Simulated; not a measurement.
InSnSi2H3: results and run times by method

InSnSi2H3 has 7 atoms, and is taken here with a charge of +1 and with spin multiplicity 2. A run at the r²SCAN-D4/def2-SVP level (103 basis functions) needed 6.3 s, on 2 threads of an Intel Xeon Platinum 8259CL (Cascade Lake).

Neighbour distances: Sn–Si 2.54 to 2.64 Å, In–Si 2.96 Å, Si–H 1.47 to 1.55 Å. Single points, computed with an electronic-structure code. Settings: unrestricted. Each run used 2 threads of an Intel Xeon Platinum 8259CL (Cascade Lake).

Method     Basis                     Energy (hartree)  Wall time  Notes
r²SCAN-D4  def2-SVP (103 functions)  −984.83654        6.3 s      no search from other starts; core potential
HF         STO-3G (75 functions)     −12218.86944      33 s

No ratio is drawn from the two times, since the runs differ in settings. ⟨S²⟩ of the unrestricted determinant reaches 1.27, against 0.75 for a pure spin state.

The r²SCAN-D4/def2-SVP run was launched with:
    dft run input.yaml --threads 2 --pin off --max-ram 4350MiB --events-out events.jsonl --progress --plain --runs-dir runs

Times are wall-clock times, each measured once on a shared host, where other jobs can slow it. The program was a development build of December 2026, and later builds may differ in speed. Unless noted, its times include a search for a lower state from other starts. The results hold for the settings shown, and need not be converged.
